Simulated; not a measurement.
# What HF and r²SCAN cost for C2H3LiOZn

C2H3LiOZn has 8 atoms, and is taken here as neutral and with spin multiplicity 1. A run at the r²SCAN-D4/def2-SVP level (97 basis functions) finished in 1.7 s, on 1 thread of an AMD EPYC 9R45 (Zen 5). Every run below took under ten seconds.

Neighbour distances include: Zn–C 2.15 Å, Li–Zn 2.67 Å, C–O 1.20 Å, C–C 1.32 Å. Single points, computed with an electronic-structure code. Hardware for each run: 1 thread of an AMD EPYC 9R45 (Zen 5).

| Method | Basis | Energy (hartree) | Wall time | Notes |
| --- | --- | --- | --- | --- |
| r²SCAN-D4 | def2-SVP (97 functions) | −1939.56245 | 1.7 s | no search from other starts |
| HF | STO-3G (41 functions) | −1914.82747 | 0.74 s |  |

No cost ratio is given, since the runs differ in settings.

The r²SCAN-D4/def2-SVP run was launched with `dft run input.yaml --threads 1 --pin off --max-ram 2610MiB --events-out events.jsonl --progress --plain --runs-dir runs`.

Times are wall-clock times, each measured once on a shared host, where other jobs can slow it. The times of the program are those of a development build of December 2026. Unless noted, its times include a search for a lower state from other starts. Results belong to these settings; their convergence is not shown here.
